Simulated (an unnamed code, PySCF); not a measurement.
# The cost of calculations on GaNH4O

GaNH4O (SMILES [NH2][GaH][OH]) has 7 atoms, and is taken here as neutral and with spin multiplicity 1. A run at the CCSD(T)/def2-QZVPP level (323 basis functions) needed 6.0 s in the unnamed code, on one NVIDIA H100 GPU and 2 threads of an AMD EPYC 7R13 (Zen 3).

Neighbour distances include: Ga–O 1.79 Å, Ga–N 1.80 Å, Ga–H 1.55 Å, O–H 0.96 Å. Single points, computed with the unnamed code.

| Method | Basis | Energy (hartree) | Correlation energy (hartree) | HOMO–LUMO gap (eV) | Dipole (D) | Wall time | Hardware | Notes |
| --- | --- | --- | --- | --- | --- | --- | --- | --- |
| PBE-D4 | def2-TZVPP (166 functions) | −2056.90558 | – | 5.00 | 1.07 | 1.9 s | 2 threads, AMD EPYC 7R13 (Zen 3) | also forces |
| r²SCAN-D4 | def2-TZVPP (166 functions) | −2057.26719 | – | 5.60 | 1.14 | 3.8 s | 2 threads, AMD EPYC 7R13 (Zen 3) | also forces |
| B3LYP-D4 | def2-TZVPP (166 functions) | −2057.40551 | – | 6.65 | 1.21 | 3.4 s | 2 threads, AMD EPYC 7R13 (Zen 3) | also forces |
| PBE0-D4 | def2-TZVPP (166 functions) | −2056.94703 | – | 7.17 | – | 1.8 s | 2 threads, AMD EPYC 7R13 (Zen 3) |  |
| ωB97M-V | def2-TZVPP (166 functions) | −2057.19086 | – | 11.23 | 1.25 | 7.0 s | 2 threads, AMD EPYC 7R13 (Zen 3) | also forces |
| B2PLYP | def2-TZVPP (166 functions) | −2056.88970 | – | – | – | 3.8 s | 2 threads, AMD EPYC 7R13 (Zen 3) | 11 frozen orbitals |
| CCSD(T) | def2-TZVPP (166 functions) | −2055.72668 | −0.72785 | – | – | 2.1 s | 1 × NVIDIA H100 + 2 threads, AMD EPYC 7R13 (Zen 3) | 11 frozen orbitals |
| CCSD(T) | def2-QZVPP (323 functions) | −2056.03993 | −0.99336 | – | – | 6.0 s | 1 × NVIDIA H100 + 2 threads, AMD EPYC 7R13 (Zen 3) | 11 frozen orbitals |

No ratio to PBE-D4/def2-TZVPP is drawn for the higher levels, because of different hardware or settings or possibly different loads on the hosts.

Another geometry was used too. Neighbour distances include: Ga–O 1.79 Å, Ga–N 1.81 Å, Ga–H 1.55 Å, O–H 0.96 Å. Single points with forces, computed with PySCF 2.14.0. Hardware for each run: 1 thread of an Intel Xeon at 2.5 GHz (Skylake/Cascade Lake).

| Method | Basis | Energy (hartree) | HOMO–LUMO gap (eV) | Dipole (D) |
| --- | --- | --- | --- | --- |
| BLYP | 6-311G** (104 functions) | −2057.31863 | 4.95 | 2.56 |
| HF | def2-SVP (80 functions) | −2054.58075 | 13.71 | 2.60 |
| PBE0 | def2-SVP (80 functions) | −2056.52787 | 7.32 | 2.57 |

The CCSD(T)/def2-QZVPP run was launched with `dft run in.yaml --threads 2 --pin off --events-out ev --progress --plain --max-ram 20480MiB --backend cuda --devices 0, --max-vram 18GiB`.

Each time is the wall time of a single run on a host shared with other jobs, which makes it rough. Other jobs may have used the GPU too. The unnamed code was a development build of December 2026, and later builds may differ in speed. Unless noted, its times include a search for a lower state from other starts. The results hold for the settings shown, and need not be converged.
